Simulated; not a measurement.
# How long does r²SCAN take for C2H5KOSn?

C2H5KOSn has 10 atoms, and is taken here as neutral and with spin multiplicity 1. A run at the r²SCAN-D4/def2-SVP level (117 basis functions) needed 3.6 s, on 2 threads of an Arm Neoverse V1. Every run below took under ten seconds.

Neighbour distances include: K–Sn 3.13 Å, Sn–O 1.83 Å, K–O 2.32 Å, K–C 3.49 Å. Single points, computed with an electronic-structure code. Each run used 2 threads of an Arm Neoverse V1.
- r²SCAN-D4 (def2-SVP, 117 functions; no search from other starts; core potential): 3.6 s; energy −968.38169 hartree
- HF (STO-3G, 60 functions): 0.66 s; energy −6707.76093 hartree

No cost ratio is given, since the runs differ in settings.

The r²SCAN-D4/def2-SVP run was launched with `dft run input.yaml --threads 2 --pin off --max-ram 4350MiB --events-out events.jsonl --progress --plain --runs-dir runs`.

Each time is the wall time of a single run on a host shared with other jobs, which makes it rough. The program was a development build of December 2026, and later builds may differ in speed. Unless noted, its times include a search for a lower state from other starts. Results belong to these settings; their convergence is not shown here.
